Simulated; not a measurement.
# What PBE and PBE0 cost for In16HO23

The system is a supercell of composition In16HO23 with a charge of +1 per cell. A run at the PBE0 level (40 atoms, 1×1×1 shifted k mesh) took 25 s, on 8 threads of an Intel Xeon 6975P-C (Granite Rapids), building on an earlier run. Every run below took under a minute.

Cell: 40 atoms, edges of 8.910 Å, angles of 109.5°, 13.61 Å³ per atom. Single points with forces, computed with an electronic-structure code. Settings: plane waves to 420 eV with PAW (an earlier set); a 1×1×1 shifted k mesh; no spin polarisation. Each one ran with 8 threads of an Intel Xeon 6975P-C (Granite Rapids).

| Method | Gap (eV) | Largest force (eV/Å) | Wall time | Notes |
| --- | --- | --- | --- | --- |
| PBE | 3.03 | 1.263 | 3.1 s |  |
| PBE0 | 5.15 | 1.628 | 25 s | started from an earlier run |

No ratio is drawn from the two times, since the runs differ in settings. From PBE to PBE0 the gap goes from 3.03 to 5.15 eV. The forces show that the atoms are well away from equilibrium.

The PBE0 run was launched with `dft run input.yaml --threads 8 --pin off --max-ram 19783MiB --backend cpu --events-out ev --progress --plain --runs-dir out`.

Each time is the wall time of a single run on a shared host, where other jobs can slow it. The times of the program are those of a development build of December 2026. Gaps lie between the cell's highest filled and lowest empty level on the k mesh. The 1×1×1 mesh is coarse, and a denser one would cost more. Results belong to these settings; their convergence is not shown here.
